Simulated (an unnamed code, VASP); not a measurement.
# How long does G₀W₀@PBE take for LiLaO2?

The system is a crystal of composition LiLaO2. A run at the G₀W₀@PBE level (4 atoms, 4×4×4 k mesh) took 13 min in VASP, with 1 MPI rank on an Intel Xeon.

Cell: 4 atoms, space group R-3m, edges of 5.458 Å, angles of 38.9°, 14.38 Å³ per atom. Single points, computed with VASP 6.6.1. Settings: a 4×4×4 k mesh; no spin polarisation. Each run used 1 MPI rank on an Intel Xeon.

| Method | Basis | Gap (eV) | Pressure (GPa) | Largest force (eV/Å) | Wall time | Notes |
| --- | --- | --- | --- | --- | --- | --- |
| PBE | PAW (La, Li_sv, O), 750 eV | 4.05 | 0.8 | 0.012 | 59 s | also forces and stress |
| r²SCAN | PAW (La, Li_sv, O), 830 eV | 4.50 | −0.6 | 0.016 | 5.2 min | also forces and stress |
| HSE06 | PAW (La, Li_sv, O), 650 eV | 5.39 | −1.5 | 0.172 | 64 min | also forces and stress |
| G₀W₀@PBE | PAW (La_GW, Li_GW, O_GW), 500 eV | 5.31 | – | – | 13 min | 88 bands; screening to 150 eV; PRECFOCK = Fast |
| G₀W₀@r²SCAN | PAW (La_GW, Li_GW, O_GW), 500 eV | 5.52 | – | – | 13 min | 88 bands; screening to 150 eV; PRECFOCK = Fast |

No ratio to PBE is drawn for the higher levels, since the runs differ in settings. The 5.31 eV of G₀W₀@PBE is a quasiparticle gap; its starting point has 4.05 eV. The times of r²SCAN and HSE06 include a first step with PBE, which took 65 s and 45 s. Of the 13 min for G₀W₀@r²SCAN, the GW step itself took 8.7 min.

The cell is the same as above. Single points with forces and stress, computed with the unnamed code. Settings: no spin polarisation.

| Method | Basis | k mesh | Gap (eV) | Pressure (GPa) | Largest force (eV/Å) | Notes |
| --- | --- | --- | --- | --- | --- | --- |
| PBE | PAW, 420 eV | 6×6×6 | 4.05 | 1.1 | 0.007 |  |
| r²SCAN | PAW, 500 eV | 8×8×8 | 4.49 | 0.0 | 0.002 | also bands on a path |
| HF | PAW, 420 eV | 6×6×6 | 13.20 | 4.8 | 0.131 | also bands on a path |
| PBE0 | PAW, 420 eV | 6×6×6 | 6.14 | −1.0 | 0.144 | also bands on a path and fields on a grid |

No ratio to PBE is drawn for r²SCAN or PBE0, since the runs differ in hardware and settings. From PBE to PBE0 the gap goes from 4.05 to 6.14 eV.

The starting cell is the same as above. Relaxation of cell and atoms, run with the unnamed code. Settings: plane waves to 420 eV with PAW; a 6×6×6 k mesh; no spin polarisation. HSE06 result: relaxed volume 14.36 Å³/atom, gap 5.43 eV.

Starting cell: 4 atoms, space group R-3m, edges of 5.527 Å, angles of 38.4°, 14.66 Å³ per atom. Relaxations of cell and atoms, computed with the unnamed code. Settings: an 8×8×8 k mesh; no spin polarisation. Each one ran with 2 threads of an Arm Neoverse V1.

| Method | Basis | Relaxed volume (Å³/atom) | Gap (eV) |
| --- | --- | --- | --- |
| PBEsol | PAW, 420 eV | 14.05 | 3.98 |
| r²SCAN | PAW, 500 eV | 14.38 | 4.49 |

Each step of the G₀W₀@PBE run was launched with `mpirun -np 1 vasp_std > vasp.out`.

Each time is the wall time of a single run on a shared host, where other jobs can slow it. The unnamed code was a development build of December 2026. Gaps are read on the k mesh, which can miss the band edges. Results belong to these settings; their convergence is not shown here.
